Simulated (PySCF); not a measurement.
# The cost of calculations on CH10GeOSi2

CH10GeOSi2 (SMILES CO[SiH2][SiH2][GeH3]) has 15 atoms, and is taken here as neutral and with spin multiplicity 1. An NMR calculation at the PBE0/pcSseg-1 level (173 basis functions) took 22 s in PySCF, on 1 thread of an Arm Neoverse V1. Every run below took under five minutes.

Neighbour distances include: Ge–Si 2.39 Å, Si–Si 2.34 Å, Si–O 1.67 Å, C–O 1.40 Å. NMR calculations, computed with PySCF 2.14.0 (with in-house routines). Settings: density fitting. Each one ran with 1 thread of an Arm Neoverse V1.

| Method | Basis | Mean C shielding (ppm) | Mean H shielding (ppm) | HOMO–LUMO gap (eV) | Wall time | Notes |
| --- | --- | --- | --- | --- | --- | --- |
| B97-2 | pcSseg-2 (361 functions) | 125.8 | 27.50 | 7.10 | 75 s |  |
| PBE0 | pcSseg-1 (173 functions) | 127.9 | 27.41 | 7.57 | 22 s | also field gradients |

No cost ratio is given, since the runs differ in settings.

Times are wall-clock times, each measured once on a shared host, where other jobs can slow it. The results hold for the settings shown, and need not be converged.
